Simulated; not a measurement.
# Pt3B at 3 levels of theory: results, times and hardware

Pt3B has 4 atoms, and is taken here with a charge of −1 and with spin multiplicity 3, which need not be its ground state. A run at the PBE0-D4/def2-TZVPD level (166 basis functions) took 10 s, on 4 threads of an Arm Neoverse V1. Every run below took under a minute.

Neighbour distances: Pt–Pt 2.65 Å, Pt–B 1.88 to 2.01 Å. Single points, computed with an electronic-structure code. Settings: def2-TZVPD (166 functions); unrestricted; no search from other starts; core potential. Hardware for each run: 4 threads of an Arm Neoverse V1.
- PBE-D4 (started from an earlier run): 5.5 s; energy −383.14357 hartree
- r²SCAN-D4 (started from an earlier run): 14 s; energy −383.16793 hartree
- PBE0-D4: 10 s; energy −382.94897 hartree

No ratio to PBE-D4 is drawn for r²SCAN-D4 or PBE0-D4, because of different settings or a start from an earlier run. The highest filled level lies above zero in at least one run, where the extra charge is then held only by the finite basis.

The PBE0-D4 run was launched with `dft run in.yaml --threads 4 --pin off --events-out ev --progress --plain --max-ram 3916MiB`.

Times are wall-clock times, each measured once on a shared host, where other jobs can slow it. The times of the program are those of a development build of December 2026. The results hold for the settings shown, and need not be converged.
